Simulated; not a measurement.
# How long does CCSD(T) take for CH5BLiN?

CH5BLiN (SMILES [Li][BH]CN) has 9 atoms, and is taken here as neutral and with spin multiplicity 1. A run at the CCSD(T)/def2-TZVPP level (182 basis functions) finished in 41 s, on 2 threads of an Arm Neoverse V1.

Neighbour distances include: C–N 1.41 Å, B–C 1.51 Å, Li–B 2.17 Å, N–H 1.01 Å. Single points, run with an electronic-structure code. Settings: def2-TZVPP (182 functions). Each run used 2 threads of an Arm Neoverse V1.

| Method | Energy (hartree) | Correlation energy (hartree) | HOMO–LUMO gap (eV) | Wall time | Notes |
| --- | --- | --- | --- | --- | --- |
| PBE-D4 | −128.01826 | – | – | 1.9 s |  |
| r²SCAN-D4 | −128.12223 | – | – | 4.3 s |  |
| B3LYP-D4 | −128.22804 | – | – | 2.9 s |  |
| PBE0-D4 | −128.03652 | – | 3.60 | 2.6 s |  |
| ωB97M-V | −128.13225 | – | – | 8.5 s |  |
| CCSD(T) | −127.91784 | −0.60190 | – | 41 s | 3 frozen orbitals |

At the same numerical settings on the same kind of machine, r²SCAN-D4 took about 2.2 times as long as PBE-D4, ωB97M-V about 4.4 times and CCSD(T) about 21 times.

The CCSD(T) run was launched with `dft run in.yaml --threads 2 --pin off --events-out ev --progress --plain --max-ram 4352MiB`.

Times are wall-clock times, each measured once on a host shared with other jobs, which makes it rough. The program was a development build of December 2026, and later builds may differ in speed. Unless noted, its times include a search for a lower state from other starts. The results hold for the settings shown, and need not be converged.
